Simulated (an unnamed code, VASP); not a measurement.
# The cost of calculations on CsCu2I3

The system is a crystal of composition CsCu2I3. A relaxation of cell and atoms at the r²SCAN+rVV10 level (6 atoms, 6×6×6 k mesh) took 3.8 min in the unnamed code, on 2 threads of an Intel Xeon at 2.5 GHz (Skylake/Cascade Lake).

Starting cell: 6 atoms, space group P6/mmm, edges of 7.426, 7.426 and 3.775 Å, angles of 90°, 90° and 120°, 30.05 Å³ per atom. Relaxation of cell and atoms, computed with the unnamed code. Settings: plane waves to 500 eV with PAW; a 6×6×6 k mesh; no spin polarisation. r²SCAN+rVV10 took 3.8 min on 2 threads of an Intel Xeon at 2.5 GHz (Skylake/Cascade Lake). Result: relaxed volume 31.36 Å³/atom, no gap.

The cell is the same as at the start above. Single point with forces, stress and fields on a grid, run with VASP 6.6.1. Settings: plane waves to 600 eV with PAW (Cs_sv, Cu, I); a 6×6×6 k mesh; no spin polarisation; PBEsol, with 1 MPI rank on an Intel Xeon. Result: no gap, pressure 0.1 GPa.

The r²SCAN+rVV10 run was launched with `dft run input.yaml --threads 2 --pin off --max-ram 2211MiB --backend cpu --events-out ev --progress --plain --runs-dir out`.

Times are wall-clock times, each measured once on a host shared with other jobs, which makes it rough. The unnamed code was a development build of December 2026, and later builds may differ in speed. The results hold for the settings shown, and need not be converged.
